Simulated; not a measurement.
# What PBE and CCSD(T) cost for PBr

PBr has 2 atoms, and is taken here as neutral and with spin multiplicity 1. A run at the CCSD(T)/aug-cc-pVDZ level (63 basis functions) took 11 s, on 1 thread of an Intel Xeon at 2.5 GHz.

Neighbour distances: P–Br 2.32 Å. Single points, run with an electronic-structure code. Hardware for each run: 1 thread of an Intel Xeon at 2.5 GHz.

| Method | Basis | Energy (hartree) | Correlation energy (hartree) | Dipole (D) | Wall time | Notes |
| --- | --- | --- | --- | --- | --- | --- |
| PBE | aug-cc-pVDZ (63 functions) | −2914.89798 | – | – | 17 s | unrestricted |
| r²SCAN | aug-cc-pVDZ (63 functions) | −2915.39849 | – | 0.76 | 40 s | unrestricted; also forces |
| HF | aug-cc-pVDZ (63 functions) | −2913.11168 | – | – | 7.0 s | unrestricted |
| B3LYP | aug-cc-pVDZ (63 functions) | −2915.48686 | – | – | 15 s | unrestricted |
| BHLYP | aug-cc-pVDZ (63 functions) | −2915.43246 | – | – | 10 s | unrestricted |
| r²SCAN0 | aug-cc-pVDZ (63 functions) | −2915.39354 | – | – | 25 s | unrestricted |
| B2PLYP | aug-cc-pVDZ (63 functions) | −2914.87933 | – | – | 11 s | 19 frozen orbitals; unrestricted |
| MP2 | aug-cc-pVDZ (63 functions) | −2913.32558 | −0.21395 | – | 32 s | 14 frozen orbitals; unrestricted; density fitting; also forces |
| RPA@PBE | aug-cc-pVDZ (63 functions) | −2913.44972 | −0.36580 | – | 24 s | 19 frozen orbitals; unrestricted |
| FIC-NEVPT4(SD)(6,5) | cc-pVDZ (45 functions) | −2913.30590 | – | – | 18 s | frozen core |
| CCSD(T) | aug-cc-pVDZ (63 functions) | −2913.32005 | −0.26274 | – | 11 s | 19 frozen orbitals; also forces |

No ratio to PBE/aug-cc-pVDZ is drawn for the higher levels, because of different settings or searches for a lower state. ⟨S²⟩ of the unrestricted determinant reaches 1.03, against 0.00 for a pure spin state.

The CCSD(T)/aug-cc-pVDZ run was launched with `dft run in.yaml --threads 1 --pin off --events-out ev --progress --plain --max-ram 2393MiB`.

Each time is the wall time of a single run on a shared host, where other jobs can slow it. The program was a development build of December 2026, and later builds may differ in speed. Unless noted, its times include a search for a lower state from other starts. Results belong to these settings; their convergence is not shown here.
